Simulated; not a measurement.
# The cost of calculations on CH2Cl2Si2

CH2Cl2Si2 (SMILES Cl[Si]1(Cl)C[Si]1) has 7 atoms, and is taken here as neutral and with spin multiplicity 1. A run at the r²SCAN-D4/def2-SVP level (96 basis functions) finished in 3.6 s, on 1 thread of an Arm Neoverse V2. Every run below took under ten seconds.

Neighbour distances: Si–Cl 2.06 Å, Si–Si 2.31 Å, Si–C 1.92 to 1.96 Å, C–H 1.08 Å. Single points, computed with an electronic-structure code. Each run used 1 thread of an Arm Neoverse V2.
- r²SCAN-D4 (def2-SVP, 96 functions; no search from other starts): 3.6 s; energy −1538.07541 hartree, HOMO–LUMO gap 0.94 eV
- HF (STO-3G, 43 functions): 0.34 s; energy −1518.95906 hartree

No cost ratio is given, since the runs differ in settings.

The r²SCAN-D4/def2-SVP run was launched with `dft run input.yaml --threads 1 --pin off --max-ram 2610MiB --events-out events.jsonl --progress --plain --runs-dir runs`.

Times are wall-clock times, each measured once on a shared host, where other jobs can slow it. The times of the program are those of a development build of December 2026. Unless noted, its times include a search for a lower state from other starts. The results hold for the settings shown, and need not be converged.
